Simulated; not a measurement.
# How long does CCSD(T) take for AlNH5S?

AlNH5S has 8 atoms, and is taken here with a charge of +1 and with spin multiplicity 1. A run at the CCSD(T)/def2-TZVPP level (185 basis functions) finished in 30 s, on 2 threads of an Arm Neoverse V1. Every run below took under a minute.

Neighbour distances include: Al–S 2.37 Å, N–S 1.65 Å, S–H 1.36 Å, Al–H 1.56 Å. Single points, run with an electronic-structure code. Settings: def2-TZVPP (185 functions). Each run used 2 threads of an Arm Neoverse V1.

| Method | Energy (hartree) | Correlation energy (hartree) | HOMO–LUMO gap (eV) | Wall time | Notes |
| --- | --- | --- | --- | --- | --- |
| PBE-D4 | −697.76519 | – | – | 1.9 s |  |
| r²SCAN-D4 | −698.05317 | – | – | 3.9 s |  |
| B3LYP-D4 | −698.19452 | – | – | 3.0 s |  |
| PBE0-D4 | −697.82509 | – | 6.50 | 2.6 s |  |
| ωB97M-V | −698.06997 | – | – | 9.0 s |  |
| CCSD(T) | −697.12097 | −0.52518 | – | 30 s | 11 frozen orbitals |

At the same numerical settings on the same kind of machine, r²SCAN-D4 took about 2.0 times as long as PBE-D4, ωB97M-V about 4.6 times and CCSD(T) about 15 times.

The CCSD(T) run was launched with `dft run in.yaml --threads 2 --pin off --events-out ev --progress --plain --max-ram 4352MiB`.

Times are wall-clock times, each measured once on a host shared with other jobs, which makes it rough. The times of the program are those of a development build of December 2026. Unless noted, its times include a search for a lower state from other starts. The results hold for the settings shown, and need not be converged.
